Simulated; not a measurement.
# What PBE and CCSD(T) cost for CH6BNOSe

CH6BNOSe (SMILES B[Se]C(N)O) has 11 atoms, and is taken here as neutral and with spin multiplicity 1. A run at the CCSD(T)/def2-TZVPP level (256 basis functions) took 5.6 min, on 4 threads of an Arm Neoverse V1.

Neighbour distances include: C–Se 2.00 Å, B–Se 1.88 Å, C–O 1.39 Å, C–N 1.43 Å. Single points, run with an electronic-structure code. Each run used 4 threads of an Arm Neoverse V1.

| Method | Basis | Energy (hartree) | Correlation energy (hartree) | HOMO–LUMO gap (eV) | Dipole (D) | Wall time | Notes |
| --- | --- | --- | --- | --- | --- | --- | --- |
| PBE-D4 | def2-TZVPP (256 functions) | −2597.58307 | – | 3.77 | 1.74 | 3.1 s | also forces |
| r²SCAN-D4 | def2-TZVPP (256 functions) | −2598.05797 | – | 4.34 | 1.81 | 6.5 s | also forces |
| B3LYP-D4 | def2-TZVPP (256 functions) | −2598.23347 | – | 5.55 | 1.69 | 6.0 s | also forces |
| PBE0-D4 | def2-TZVPP (256 functions) | −2597.67148 | – | 5.98 | – | 3.8 s |  |
| ωB97X-V | def2-TZVPP (256 functions) | −2597.89417 | – | 10.36 | – | 11 s |  |
| B2PLYP | def2-TZVPP (256 functions) | −2597.64038 | – | – | – | 8.0 s | 13 frozen orbitals |
| MP2 | def2-QZVPP (497 functions) | −2596.69315 | −1.36335 | – | – | 32 s | 13 frozen orbitals |
| CCSD(T) | def2-TZVPP (256 functions) | −2596.35364 | −1.08002 | – | – | 5.6 min | 13 frozen orbitals |

On like hardware and at like settings, r²SCAN-D4/def2-TZVPP took about 2.1 times as long as PBE-D4/def2-TZVPP, and B3LYP-D4/def2-TZVPP about 1.9 times. No ratio to PBE-D4/def2-TZVPP is drawn for the other higher levels, since the runs differ in settings.

The CCSD(T)/def2-TZVPP run was launched with `dft run in.yaml --threads 4 --pin off --events-out ev --progress --plain --max-ram 10444MiB`.

Times are wall-clock times, each measured once on a host shared with other jobs, which makes it rough. The times of the program are those of a development build of December 2026. Unless noted, its times include a search for a lower state from other starts. Results belong to these settings; their convergence is not shown here.
